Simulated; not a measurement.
# C5H8BrF at 2 levels of theory: results, times and hardware

C5H8BrF (SMILES FCC1CC(Br)C1) has 15 atoms, and is taken here as neutral and with spin multiplicity 1. A run at the r²SCAN-D4/def2-SVP level (156 basis functions) took 2.0 s, on 4 threads of an Arm Neoverse V2. Every run below took under ten seconds.

Neighbour distances: C–Br 1.96 Å, C–F 1.37 Å, C–C 1.52 to 1.54 Å, C–H 1.09 to 1.10 Å. Single points, run with an electronic-structure code. Each run used 4 threads of an Arm Neoverse V2.

| Method | Basis | Energy (hartree) | Wall time | Notes |
| --- | --- | --- | --- | --- |
| r²SCAN-D4 | def2-SVP (156 functions) | −2868.61441 | 2.0 s | no search from other starts |
| HF | STO-3G (56 functions) | −2834.39030 | 0.22 s |  |

No cost ratio is given, since the runs differ in settings.

The r²SCAN-D4/def2-SVP run was launched with `dft run input.yaml --threads 4 --pin off --max-ram 7830MiB --events-out events.jsonl --progress --plain --runs-dir runs`.

Each time is the wall time of a single run on a host shared with other jobs, which makes it rough. The times of the program are those of a development build of December 2026. Unless noted, its times include a search for a lower state from other starts. The results hold for the settings shown, and need not be converged.
